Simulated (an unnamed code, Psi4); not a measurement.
Timings for InSiH3F: PBE and B3LYP

InSiH3F has 6 atoms, and is taken here as neutral and with spin multiplicity 2. A run at the B3LYP-D3(BJ)/def2-SVP level (73 basis functions) needed 19 s in Psi4, on 1 thread of an Intel Xeon at 2.5 GHz (Skylake/Cascade Lake).

Neighbour distances: In–Si 2.56 Å, In–F 1.97 Å, In–H 1.71 Å, Si–H 1.49 Å. Single point, run with Psi4 1.11. Settings: def2-SVP (73 functions); unrestricted; density fitting; core potential. B3LYP-D3(BJ) took 19 s on 1 thread of an Intel Xeon at 2.5 GHz (Skylake/Cascade Lake). Result: energy −581.16119 hartree, dipole 2.99 D.

Another geometry was used too. Neighbour distances: In–Si 2.52 Å, In–F 1.97 Å, In–H 1.71 Å, Si–H 1.49 Å. Single point, computed with the unnamed code. Settings: def2-TZVP (136 functions); unrestricted; core potential. PBE result: energy −581.06080 hartree.

The B3LYP-D3(BJ)/def2-SVP run was launched with:
    python job.py

Times are wall-clock times, each measured once on a host shared with other jobs, which makes it rough. The results hold for the settings shown, and need not be converged.
